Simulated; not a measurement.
# C5H6F2NS at 2 levels of theory: results, times and hardware

C5H6F2NS (SMILES CC[n+]1cc(F)sc1F) has 15 atoms, and is taken here with a charge of +1 and with spin multiplicity 1. A run at the r²SCAN-D4/def2-SVP level (160 basis functions) finished in 4.5 s, on 4 threads of an Arm Neoverse N1.

Neighbour distances include: C–S 1.71 to 1.75 Å, C–F 1.30 Å, C–N 1.32 to 1.46 Å, C–C 1.35 to 1.52 Å. Single points, computed with an electronic-structure code. Each one ran with 4 threads of an Arm Neoverse N1.

| Method | Basis | Energy (hartree) | Wall time | Notes |
| --- | --- | --- | --- | --- |
| r²SCAN-D4 | def2-SVP (160 functions) | −845.77167 | 4.5 s | no search from other starts |
| HF | STO-3G (55 functions) | −833.35786 | 0.42 s |  |

No ratio is drawn from the two times, since the runs differ in settings.

The r²SCAN-D4/def2-SVP run was launched with `dft run input.yaml --threads 4 --pin off --max-ram 7830MiB --events-out events.jsonl --progress --plain --runs-dir runs`.

Each time is the wall time of a single run on a shared host, where other jobs can slow it. The program was a development build of December 2026, and later builds may differ in speed. Unless noted, its times include a search for a lower state from other starts. Results belong to these settings; their convergence is not shown here.
